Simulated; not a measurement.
# Ga2BOF: results and run times by method

Ga2BOF has 5 atoms, and is taken here as neutral and with spin multiplicity 1. A run at the r²SCAN-D4/def2-SVP level (106 basis functions) took 6.6 s, on 1 thread of an AMD EPYC (Zen 3). Every run below took under a minute.

Neighbour distances: Ga–F 1.91 Å, Ga–B 2.39 Å, B–O 1.20 Å. No bond of normal length joins GaBO and GaF, which come within 2.55 Å. Single points, computed with an electronic-structure code. Hardware for each run: 1 thread of an AMD EPYC (Zen 3).

| Method | Basis | Energy (hartree) | HOMO–LUMO gap (eV) | Wall time | Notes |
| --- | --- | --- | --- | --- | --- |
| r²SCAN-D4 | def2-SVP (106 functions) | −4048.94786 | 2.75 | 6.6 s | no search from other starts |
| HF | STO-3G (51 functions) | −3997.92605 | – | 16 s |  |

No ratio is drawn from the two times, since the runs differ in settings.

The r²SCAN-D4/def2-SVP run was launched with `dft run input.yaml --threads 1 --pin off --max-ram 2610MiB --events-out events.jsonl --progress --plain --runs-dir runs`.

Each time is the wall time of a single run on a host shared with other jobs, which makes it rough. The times of the program are those of a development build of December 2026. Unless noted, its times include a search for a lower state from other starts. Results belong to these settings; their convergence is not shown here.
